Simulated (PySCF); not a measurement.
Timings for C2H11Ge2NSi: mPW1PW91 and PBE0

C2H11Ge2NSi (SMILES CN=[CH][GeH]([SiH3])[GeH3]) has 17 atoms, and is taken here as neutral and with spin multiplicity 1. An NMR calculation at the PBE0/pcSseg-1 level (212 basis functions) finished in 80 s in PySCF, on 1 thread of an Arm Neoverse N1. Every run below took under five minutes.

Neighbour distances include: Ge–Ge 2.43 Å, Ge–Si 2.38 Å, Ge–C 2.00 Å, C–N 1.26 to 1.43 Å. NMR calculations, run with PySCF 2.14.0 (with in-house routines). Settings: pcSseg-1 (212 functions); density fitting. Each one ran with 1 thread of an Arm Neoverse N1.

Method    Mean C shielding (ppm)  Mean H shielding (ppm)  HOMO–LUMO gap (eV)  Wall time  Notes
PBE0      71.3                    27.11                   5.87                80 s       also field gradients
mPW1PW91  70.3                    27.18                   5.90                72 s

No ratio is drawn from the two times, since the runs differ in settings.

Times are wall-clock times, each measured once on a host shared with other jobs, which makes it rough. Results belong to these settings; their convergence is not shown here.
